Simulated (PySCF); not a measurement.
How long does B3LYP take for CH2NOSi?

CH2NOSi (SMILES N#C[SiH2][O-]) has 6 atoms, and is taken here with a charge of −1 and with spin multiplicity 1. A run at the B3LYP/jun-cc-pV(T+d)Z level (193 basis functions) finished in 7.9 s in PySCF, on 1 thread of an Arm Neoverse N1. Every run below took under a minute.

Neighbour distances: Si–O 1.53 Å, Si–C 1.90 Å, C–N 1.15 Å, Si–H 1.50 Å. Single points, computed with PySCF 2.14.0 (with in-house routines). Settings: density fitting. Each run used 1 thread of an Arm Neoverse N1.

Method        Basis                            Energy (hartree)  HOMO–LUMO gap (eV)  Wall time  Notes
BLYP-D3(BJ)   ma-def2-TZVP (158 functions)     −458.92327        3.73                12 s
B3LYP         jun-cc-pV(T+d)Z (193 functions)  −458.96916        5.31                7.9 s
PBE0-D3(BJ)   def2-SVP (70 functions)          −458.39112        6.91                2.4 s      continuum solvent, dimethylsulfoxide
ωB97X-D3(BJ)  ma-def2-TZVP (158 functions)     −459.00614        8.84                6.1 s

With matching settings and hardware, ωB97X-D3(BJ)/ma-def2-TZVP took about 0.51 times as long as BLYP-D3(BJ)/ma-def2-TZVP. A ratio under one can come from fewer iterations or a quieter host. No ratio to BLYP-D3(BJ)/ma-def2-TZVP is drawn for B3LYP/jun-cc-pV(T+d)Z or PBE0-D3(BJ)/def2-SVP, since the runs differ in settings.

Each time is the wall time of a single run on a host shared with other jobs, which makes it rough. The results hold for the settings shown, and need not be converged.
